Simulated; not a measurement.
# Timings for CHP2: PBE, CCSDT(Q) and more

CHP2 has 4 atoms, and is taken here as neutral and with spin multiplicity 6, which need not be its ground state. A run at the CCSDT(Q)/cc-pVDZ level (55 basis functions) finished in 2.2 min, on 1 thread of an Arm Neoverse N1. Every run below took under five minutes.

Neighbour distances: C–P 1.66 to 1.75 Å, P–H 1.43 Å. Single points, run with an electronic-structure code. Settings: cc-pVDZ (55 functions); unrestricted. Hardware for each run: 1 thread of an Arm Neoverse N1.

| Method | Energy (hartree) | Correlation energy (hartree) | Wall time | Notes |
| --- | --- | --- | --- | --- |
| PBE | −720.73577 | – | 5.5 s |  |
| r²SCAN | −721.03874 | – | 13 s |  |
| HF | −719.71883 | – | 2.2 s |  |
| B3LYP | −721.13768 | – | 3.7 s |  |
| PBE0 | −720.80603 | – | 4.2 s |  |
| ωB97M-V | −721.04122 | – | 42 s |  |
| B2PLYP | −720.79833 | – | 12 s | 11 frozen orbitals |
| RPA@PBE | −720.16510 | −0.47664 | 8.0 s | 11 frozen orbitals |
| CCSD(T) | −720.01889 | −0.30006 | 15 s | 11 frozen orbitals |
| BCCD(T) | −720.01899 | −0.30016 | 16 s | 11 frozen orbitals |
| CCSDT(Q) | −720.02100 | −0.30217 | 2.2 min | 11 frozen orbitals |

No ratio to PBE is drawn for the higher levels, because of searches for a lower state. CCSDT(Q) lies 2.11 millihartree below CCSD(T).

The CCSDT(Q) run was launched with `dft run in.yaml --threads 1 --pin off --events-out ev --progress --plain --max-ram 2393MiB`.

Times are wall-clock times, each measured once on a shared host, where other jobs can slow it. The times of the program are those of a development build of December 2026. Unless noted, its times include a search for a lower state from other starts. Results belong to these settings; their convergence is not shown here.
